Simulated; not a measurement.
How long does CCSD(T) take for CH6N2Na?

CH6N2Na (SMILES C=[NH+][Na-][NH3+]) has 10 atoms, and is taken here with a charge of +1 and with spin multiplicity 1. A run at the CCSD(T)/def2-TZVP level (161 basis functions) needed 31 s, on 2 threads of an Intel Xeon Platinum 8488C (Sapphire Rapids). Every run below took under a minute.

Neighbour distances: Na–N 2.35 to 2.37 Å, C–N 1.28 Å, N–H 1.02 to 1.03 Å, C–H 1.10 Å. Single points, computed with an electronic-structure code. Each run used 2 threads of an Intel Xeon Platinum 8488C (Sapphire Rapids).

Method   Basis                       Energy (hartree)  Correlation energy (hartree)  HOMO–LUMO gap (eV)  Wall time  Notes
PBE0     def2-TZVPD (200 functions)  −313.13290        –                             7.87                6.3 s      also forces
CCSD(T)  def2-TZVP (161 functions)   −312.85353        −0.81181                      –                   31 s       4 frozen orbitals

No ratio is drawn from the two times, since the runs differ in settings.

Another geometry was used too. Neighbour distances: Na–N 2.35 to 2.39 Å, C–N 1.26 Å, N–H 1.02 Å, C–H 1.08 to 1.09 Å. Single point, run with an electronic-structure code. Settings: def2-SVP (87 functions); no search from other starts. r²SCAN-D4 took 1.6 s on 2 threads of an Intel Xeon Platinum 8488C (Sapphire Rapids). Result: energy −313.06412 hartree.

The CCSD(T)/def2-TZVP run was launched with:
    dft run input.yaml --threads 2 --pin off --max-ram 4350MiB --events-out events.jsonl --progress --plain --runs-dir runs

Each time is the wall time of a single run on a shared host, where other jobs can slow it. The times of the program are those of a development build of December 2026. Unless noted, its times include a search for a lower state from other starts. The results hold for the settings shown, and need not be converged.
